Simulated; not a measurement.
# C2H6ClGaO2 at 2 levels of theory: results, times and hardware

C2H6ClGaO2 has 12 atoms, and is taken here with a charge of +1 and with spin multiplicity 2. A run at the ωB97/ANO-RCC-VTZP level (281 basis functions) took 1.9 min, on 4 threads of an Arm Neoverse V1.

Neighbour distances: Ga–Cl 2.11 Å, Ga–O 1.77 Å, C–O 1.41 Å, C–H 1.09 to 1.10 Å. Single point with forces, run with an electronic-structure code. Settings: ANO-RCC-VTZP (281 functions); unrestricted. ωB97 took 1.9 min on 4 threads of an Arm Neoverse V1. Result: energy −2635.88287 hartree.

Another geometry was used too. Neighbour distances: Ga–Cl 2.15 Å, Ga–O 1.75 to 1.84 Å, C–O 1.30 to 1.45 Å, C–H 1.07 to 1.20 Å. The geometry need not be a minimum. Single point with forces, computed with an electronic-structure code. Settings: aug-pcseg-2 (431 functions); unrestricted; scalar-relativistic. revPBE took 3.4 min on 4 threads of an Arm Neoverse V1. Result: energy −2631.44358 hartree.

The ωB97/ANO-RCC-VTZP run was launched with `dft run in.yaml --threads 4 --pin off --events-out ev --progress --plain --max-ram 11315MiB`.

Each time is the wall time of a single run on a host shared with other jobs, which makes it rough. The times of the program are those of a development build of December 2026. Unless noted, its times include a search for a lower state from other starts. The results hold for the settings shown, and need not be converged.
